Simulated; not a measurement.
# LuAl: results and run times by method

The system is a crystal of composition LuAl. A relaxation of cell and atoms at the r²SCAN level (16 atoms, 6×4×6 k mesh) finished in 7.5 min, on 4 threads of an Intel Xeon at 2.7 GHz. Every run below took under ten minutes.

Starting cell: 16 atoms, space group Pbcm, edges of 5.718, 11.133 and 5.493 Å, angles of 90°, 21.85 Å³ per atom. Relaxations of cell and atoms, computed with an electronic-structure code. Settings: a 6×4×6 k mesh; no spin polarisation.
- PBE (plane waves to 420 eV with PAW): 3.9 min on 4 threads of an Arm Neoverse V1; relaxed volume 22.12 Å³/atom, no gap
- r²SCAN (plane waves to 500 eV with PAW): 7.5 min on 4 threads of an Intel Xeon at 2.7 GHz; relaxed volume 21.77 Å³/atom, no gap

No ratio is drawn from the two times, since the runs differ in hardware and settings.

The r²SCAN run was launched with `dft run input.yaml --threads 4 --pin off --max-ram 8192MiB --backend cpu --events-out ev --progress --plain --runs-dir out`.

Times are wall-clock times, each measured once on a host shared with other jobs, which makes it rough. The program was a development build of December 2026, and later builds may differ in speed. Results belong to these settings; their convergence is not shown here.
